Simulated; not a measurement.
CH3OSe: results and run times by method

CH3OSe has 6 atoms, and is taken here with a charge of +1 and with spin multiplicity 1. A run at the CCSD(T)/def2-TZVPP level (152 basis functions) took 34 s, on 2 threads of an Intel Xeon Platinum 8259CL (Cascade Lake). Every run below took under a minute.

Neighbour distances include: C–Se 1.81 Å, C–O 1.27 Å, Se–H 1.48 Å, O–H 0.97 Å. Single points, computed with an electronic-structure code. Settings: def2-TZVPP (152 functions). Each one ran with 2 threads of an Intel Xeon Platinum 8259CL (Cascade Lake).

Method     Energy (hartree)  Correlation energy (hartree)  HOMO–LUMO gap (eV)  Wall time  Notes
PBE-D4     −2515.94277       –                             –                   2.3 s
r²SCAN-D4  −2516.35452       –                             –                   4.4 s
B3LYP-D4   −2516.46628       –                             –                   3.7 s
PBE0-D4    −2516.01486       –                             5.97                3.2 s
ωB97M-V    −2516.24446       –                             –                   9.5 s
CCSD(T)    −2514.77581       −0.70020                      –                   34 s       11 frozen orbitals

At the same numerical settings on the same kind of machine, r²SCAN-D4 took about 2.0 times as long as PBE-D4, ωB97M-V about 4.2 times and CCSD(T) about 15 times.

The CCSD(T) run was launched with:
    dft run in.yaml --threads 2 --pin off --events-out ev --progress --plain --max-ram 4352MiB

Each time is the wall time of a single run on a shared host, where other jobs can slow it. The times of the program are those of a development build of December 2026. Unless noted, its times include a search for a lower state from other starts. The results hold for the settings shown, and need not be converged.
